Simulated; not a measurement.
# MgInH2F: results and run times by method

MgInH2F has 5 atoms, and is taken here as neutral and with spin multiplicity 1. A run at the CCSD(T)/def2-TZVPP level (141 basis functions) needed 35 s, on 2 threads of an Arm Neoverse V1. Every run below took under a minute.

Neighbour distances include: Mg–In 3.16 Å, In–F 2.29 Å, Mg–F 1.88 Å, In–H 2.13 Å. Single points, computed with an electronic-structure code. Settings: core potential. Each run used 2 threads of an Arm Neoverse V1.

| Method | Basis | Energy (hartree) | Correlation energy (hartree) | HOMO–LUMO gap (eV) | Dipole (D) | Wall time | Notes |
| --- | --- | --- | --- | --- | --- | --- | --- |
| PBE0 | def2-TZVPD (149 functions) | −491.17523 | – | 4.75 | 3.51 | 3.9 s | also forces |
| CCSD(T) | def2-TZVPP (141 functions) | −490.32080 | −0.77628 | – | – | 35 s | 6 frozen orbitals |

No cost ratio is given, since the runs differ in settings.

The CCSD(T)/def2-TZVPP run was launched with `dft run input.yaml --threads 2 --pin off --max-ram 4350MiB --events-out events.jsonl --progress --plain --runs-dir runs`.

Times are wall-clock times, each measured once on a host shared with other jobs, which makes it rough. The program was a development build of December 2026, and later builds may differ in speed. Unless noted, its times include a search for a lower state from other starts. The results hold for the settings shown, and need not be converged.
